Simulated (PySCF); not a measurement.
# How long does B3LYP take for C8H5BrClFO?

C8H5BrClFO (SMILES FC(Oc1ccccc1)=C(Cl)Br) has 17 atoms, and is taken here as neutral and with spin multiplicity 1. An NMR calculation at the B3LYP/pcSseg-1 level (260 basis functions) finished in 1.9 min in PySCF, on 1 thread of an Intel Xeon at 2.3 GHz. Every run below took under five minutes.

Neighbour distances include: C–Br 1.88 Å, C–Cl 1.72 Å, C–F 1.35 Å, C–O 1.33 to 1.39 Å. NMR calculations, computed with PySCF 2.14.0 (with in-house routines). Settings: pcSseg-1 (260 functions); density fitting. Each one ran with 1 thread of an Intel Xeon at 2.3 GHz.
- PBE: 2.9 min; mean C shielding 49.4 ppm, mean H shielding 24.26 ppm, HOMO–LUMO gap 4.05 eV
- B3LYP: 1.9 min; mean C shielding 45.6 ppm, mean H shielding 24.45 ppm, HOMO–LUMO gap 5.70 eV
- PBE0: 2.7 min; mean C shielding 51.8 ppm, mean H shielding 24.19 ppm, HOMO–LUMO gap 6.11 eV

No ratio to PBE is drawn for B3LYP or PBE0, because of possibly different loads on the hosts. A busy host probably lengthened the runs of PBE and PBE0.

Each time is the wall time of a single run on a shared host, where other jobs can slow it. Results belong to these settings; their convergence is not shown here.
